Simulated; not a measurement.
# C3H7BeF at 2 levels of theory: results, times and hardware

C3H7BeF has 12 atoms, and is taken here as neutral and with spin multiplicity 1. A run at the r²SCAN-D4/def2-SVP level (100 basis functions) finished in 4.2 s, on 2 threads of an AMD EPYC (Zen 3). Every run below took under ten seconds.

Neighbour distances include: C–F 1.54 Å, Be–F 1.58 Å, C–C 1.51 Å, Be–C 1.70 Å. Single points, computed with an electronic-structure code. Each run used 2 threads of an AMD EPYC (Zen 3).

| Method | Basis | Energy (hartree) | Wall time | Notes |
| --- | --- | --- | --- | --- |
| r²SCAN-D4 | def2-SVP (100 functions) | −232.78398 | 4.2 s | no search from other starts |
| HF | STO-3G (32 functions) | −228.77992 | 1.1 s |  |

No ratio is drawn from the two times, since the runs differ in settings.

The r²SCAN-D4/def2-SVP run was launched with `dft run input.yaml --threads 2 --pin off --max-ram 4350MiB --events-out events.jsonl --progress --plain --runs-dir runs`.

Each time is the wall time of a single run on a shared host, where other jobs can slow it. The times of the program are those of a development build of December 2026. Unless noted, its times include a search for a lower state from other starts. The results hold for the settings shown, and need not be converged.
